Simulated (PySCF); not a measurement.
# The cost of calculations on C2H4AgF2O

C2H4AgF2O has 10 atoms, and is taken here with a charge of +1 and with spin multiplicity 1. A run at the ωB97X-D3(BJ)/def2-TZVP level (219 basis functions) finished in 24 s in PySCF, on 1 thread of an Arm Neoverse V1. Every run below took under a minute.

Neighbour distances include: Ag–F 2.38 to 2.47 Å, C–F 1.38 to 1.39 Å, C–O 1.38 Å, C–C 1.50 Å. Single points, computed with PySCF 2.14.0 (with in-house routines). Settings: density fitting; core potential. Each one ran with 1 thread of an Arm Neoverse V1.

| Method | Basis | Energy (hartree) | HOMO–LUMO gap (eV) | Wall time | Notes |
| --- | --- | --- | --- | --- | --- |
| r²SCAN-D3(BJ) | def2-SV(P) (102 functions) | −499.80236 | 1.56 | 15 s |  |
| ωB97X-D3(BJ) | def2-TZVP (219 functions) | −500.51662 | 8.65 | 24 s | also fields on a grid |

No cost ratio is given, since the runs differ in settings.

Each time is the wall time of a single run on a shared host, where other jobs can slow it. Results belong to these settings; their convergence is not shown here.
